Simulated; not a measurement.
# CuSi48C48: results and run times by method

The system is a supercell of composition CuSi48C48 with a charge of −1 per cell. A run at the HSE06 level (97 atoms, 1×1×1 shifted k mesh) finished in 3.2 min, on 8 threads of an Intel Xeon 6975P-C (Granite Rapids), building on an earlier run.

Cell: 97 atoms, edges of 10.718, 10.718 and 10.129 Å, angles of 90°, 90° and 120°, 10.39 Å³ per atom. Single points with forces, computed with an electronic-structure code. Settings: spin-polarised; total moment held. Hardware for each run: 8 threads of an Intel Xeon 6975P-C (Granite Rapids).
- PBE (plane waves to 420 eV with PAW (an earlier set); 2×2×2 shifted mesh; started from an earlier run; also populations, field gradients and analysis of states): 36 s; no gap, largest force 0.214 eV/Å, net moment 2.00 μB
- r²SCAN (plane waves to 500 eV with PAW (an earlier set); 1×1×1 shifted mesh): 22 s; gap 0.08 eV, largest force 0.320 eV/Å, net moment 2.00 μB
- HSE06 (plane waves to 420 eV with PAW (an earlier set); 1×1×1 shifted mesh; started from an earlier run; also populations, field gradients and analysis of states): 3.2 min; largest force 0.145 eV/Å

No ratio to PBE is drawn for r²SCAN or HSE06, since the runs differ in settings. At one k point in this cell, the results of HSE06 may be off.

The HSE06 run was launched with `dft run input.yaml --threads 8 --pin off --max-ram 19783MiB --backend cpu --events-out ev --progress --plain --runs-dir out`.

Times are wall-clock times, each measured once on a host shared with other jobs, which makes it rough. The program was a development build of December 2026, and later builds may differ in speed. With spin, its times can include a search for a lower state. Gaps lie between the cell's highest filled and lowest empty level on the k mesh. The results hold for the settings shown, and need not be converged.
